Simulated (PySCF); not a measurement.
# How long does B3LYP take for GeSi4H7ClF2?

GeSi4H7ClF2 (SMILES F[Si]1(F)[GeH2][SiH](Cl)[SiH]1[SiH3]) has 15 atoms, and is taken here as neutral and with spin multiplicity 1. An NMR calculation at the B3LYP/pcSseg-1 level (230 basis functions) took 67 s in PySCF, on 1 thread of an Arm Neoverse V1. Every run below took under five minutes.

Neighbour distances include: Ge–Si 2.35 to 2.39 Å, Si–Cl 2.03 Å, Si–Si 2.33 to 2.41 Å, Si–F 1.61 Å. NMR calculation with field gradients and fields on a grid, computed with PySCF 2.14.0 (with in-house routines). Settings: pcSseg-1 (230 functions); density fitting; continuum solvent, dimethylsulfoxide. B3LYP took 67 s on 1 thread of an Arm Neoverse V1. Result: mean H shielding 27.54 ppm, HOMO–LUMO gap 4.95 eV.

Another geometry was used too. Neighbour distances include: Ge–Si 2.41 to 2.42 Å, Si–Cl 2.01 Å, Si–Si 2.32 to 2.41 Å, Si–F 1.59 to 1.60 Å. NMR calculation, run with PySCF 2.14.0 (with in-house routines). Settings: pcSseg-1 (230 functions); density fitting; continuum solvent, acetonitrile. PBE took 31 s on 1 thread of an Arm Neoverse V1. Result: mean H shielding 27.20 ppm, HOMO–LUMO gap 3.66 eV.

Times are wall-clock times, each measured once on a shared host, where other jobs can slow it. Results belong to these settings; their convergence is not shown here.
